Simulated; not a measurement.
Timings for C4H6Li: HF and r²SCAN

C4H6Li has 11 atoms, and is taken here with a charge of +1 and with spin multiplicity 1. A run at the r²SCAN-D4/def2-SVP level (95 basis functions) needed 1.4 s, on 2 threads of an Arm Neoverse V2. Every run below took under ten seconds.

Neighbour distances: C–C 1.33 to 1.46 Å, Li–C 2.30 to 2.52 Å, C–H 1.08 to 1.10 Å. Single points, computed with an electronic-structure code. Each one ran with 2 threads of an Arm Neoverse V2.

Method     Basis                    Energy (hartree)  Wall time  Notes
r²SCAN-D4  def2-SVP (95 functions)  −163.08392        1.4 s      no search from other starts
HF         STO-3G (31 functions)    −160.23935        0.10 s

No cost ratio is given, since the runs differ in settings.

The r²SCAN-D4/def2-SVP run was launched with:
    dft run input.yaml --threads 2 --pin off --max-ram 4350MiB --events-out events.jsonl --progress --plain --runs-dir runs

Times are wall-clock times, each measured once on a host shared with other jobs, which makes it rough. The times of the program are those of a development build of December 2026. Unless noted, its times include a search for a lower state from other starts. Results belong to these settings; their convergence is not shown here.
